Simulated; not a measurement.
# The cost of calculations on RbNaH2

The system is a crystal of composition RbNaH2. A run at the HSE06 level (4 atoms, 6×6×6 k mesh) needed 92 s, on 1 thread of an Arm Neoverse V2.

Cell: 4 atoms, space group R-3m, edges of 6.789 Å, angles of 32.8°, 20.40 Å³ per atom. Single points, computed with an electronic-structure code. Settings: a 6×6×6 k mesh; no spin polarisation. Hardware for each run: 1 thread of an Arm Neoverse V2.
- PBE (plane waves to 420 eV with PAW; started from an earlier run; also bands on a path): 5.7 s; gap 2.96 eV
- r²SCAN (plane waves to 500 eV with PAW; started from an earlier run; also analysis of states): 5.4 s; gap 3.41 eV
- HSE06 (plane waves to 420 eV with PAW; also forces, stress, DOS and populations): 92 s; gap 3.95 eV, pressure −0.2 GPa

No ratio to PBE is drawn for r²SCAN or HSE06, since the runs differ in settings. The gap is 0.99 eV wider with HSE06 than with PBE.

The HSE06 run was launched with `dft run input.yaml --threads 1 --pin off --max-ram 2048MiB --backend cpu --events-out ev --progress --plain --runs-dir out`.

Times are wall-clock times, each measured once on a host shared with other jobs, which makes it rough. The program was a development build of December 2026, and later builds may differ in speed. Gaps are read on the k mesh, which can miss the band edges. Results belong to these settings; their convergence is not shown here.
